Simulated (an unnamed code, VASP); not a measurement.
# How long does HSE06 take for Ba4Sr4Te4S4?

The system is an interface cell of composition Ba4Sr4Te4S4. A run at the HSE06 level (16 atoms, 4×4×1 k mesh) finished in 21 s in the unnamed code, on one NVIDIA H100 GPU and 2 threads of an AMD EPYC 7R13 (Zen 3).

Cell: 16 atoms, edges of 4.751, 4.751 and 26.059 Å, angles of 90°. Single points, run with the unnamed code. Settings: no spin polarisation. Hardware for each run: one NVIDIA H100 GPU and 2 threads of an AMD EPYC 7R13 (Zen 3).

| Method | Basis | k mesh | Gap (eV) | Largest force (eV/Å) | Wall time | Notes |
| --- | --- | --- | --- | --- | --- | --- |
| r²SCAN | PAW (an earlier set), 500 eV | 6×6×1 | 1.71 | 0.024 | 6.6 s | also forces |
| HSE06 | PAW (an earlier set), 420 eV | 4×4×1 | 2.14 | – | 21 s |  |

No cost ratio is given, since the runs differ in settings.

The cell is the same as above. Single points with forces, stress and fields on a grid, computed with VASP 6.6.1. Settings: a 6×6×1 k mesh; no spin polarisation. Hardware for each run: 1 MPI rank on an AMD EPYC (Zen 5).

| Method | Basis | Gap (eV) | Largest force (eV/Å) |
| --- | --- | --- | --- |
| PBE | PAW (Ba_sv, S, Sr_sv, Te), 400 eV | 1.37 | 0.047 |
| r²SCAN | PAW (Ba_sv, S, Sr_sv, Te), 440 eV | 1.66 | 0.063 |

r²SCAN includes a first step with PBE.

Each step of the r²SCAN (VASP) run was launched with `mpirun -np 1 vasp_std > vasp.out`.

Times are wall-clock times, each measured once on a shared host, where other jobs can slow it. Other jobs may have used the GPU too. The unnamed code was a development build of December 2026, and later builds may differ in speed. Gaps lie between the cell's highest filled and lowest empty level on the k mesh. The results hold for the settings shown, and need not be converged.
